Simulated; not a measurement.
Timings for C5H13NiP: PBE, CCSD(T) and more

C5H13NiP has 20 atoms, and is taken here as neutral and with spin multiplicity 1. A run at the CCSD(T)/def2-SVP level (184 basis functions) finished in 5.2 min, on 4 threads of an Arm Neoverse N1, building on an earlier run. Every run below took under ten minutes.

Neighbour distances include: Ni–P 2.14 Å, Ni–C 1.93 to 2.04 Å, C–C 1.41 to 1.50 Å, P–H 1.42 Å. Single points, computed with an electronic-structure code. Settings: no search from other starts. Each run used 4 threads of an Arm Neoverse N1.

Method        Basis                      Energy (hartree)  Correlation energy (hartree)  HOMO–LUMO gap (eV)  Dipole (D)  Wall time  Notes
BLYP-D4       def2-TZVP (315 functions)  −2048.14424       –                             3.02                –           9.5 s      started from an earlier run
PBE-D4        def2-TZVP (315 functions)  −2047.48891       –                             3.00                2.26        12 s       started from an earlier run; also forces
r²SCAN-D4     def2-TZVP (315 functions)  −2047.98173       –                             3.30                –           19 s       started from an earlier run
HF            6-31G (111 functions)      −2043.94466       –                             11.37               –           2.4 s
B3LYP-D4      6-31G (111 functions)      −2047.76487       –                             5.01                –           6.0 s
CAM-B3LYP-D4  def2-TZVP (315 functions)  −2048.10263       –                             8.11                –           20 s       started from an earlier run
PBE0-D4       def2-TZVP (315 functions)  −2047.50989       –                             5.73                –           18 s       started from an earlier run
MP2           def2-TZVP (315 functions)  −2046.18417       −1.76886                      –                   –           27 s       15 frozen orbitals; started from an earlier run
RPA@PBE       def2-TZVP (315 functions)  −2046.95536       −2.70280                      –                   –           28 s       15 frozen orbitals; started from an earlier run
CCSD(T)       def2-SVP (184 functions)   −2045.35516       −1.47091                      –                   –           5.2 min    15 frozen orbitals; started from an earlier run

At the same numerical settings on the same kind of machine, B3LYP-D4/6-31G took about 2.6 times as long as HF/6-31G. No ratio to HF/6-31G is drawn for the other higher levels, since the runs differ in settings.

The CCSD(T)/def2-SVP run was launched with:
    dft run in.yaml --threads 4 --pin off --events-out ev --progress --plain --max-ram 8704MiB

Each time is the wall time of a single run on a host shared with other jobs, which makes it rough. The program was a development build of December 2026, and later builds may differ in speed. The results hold for the settings shown, and need not be converged.
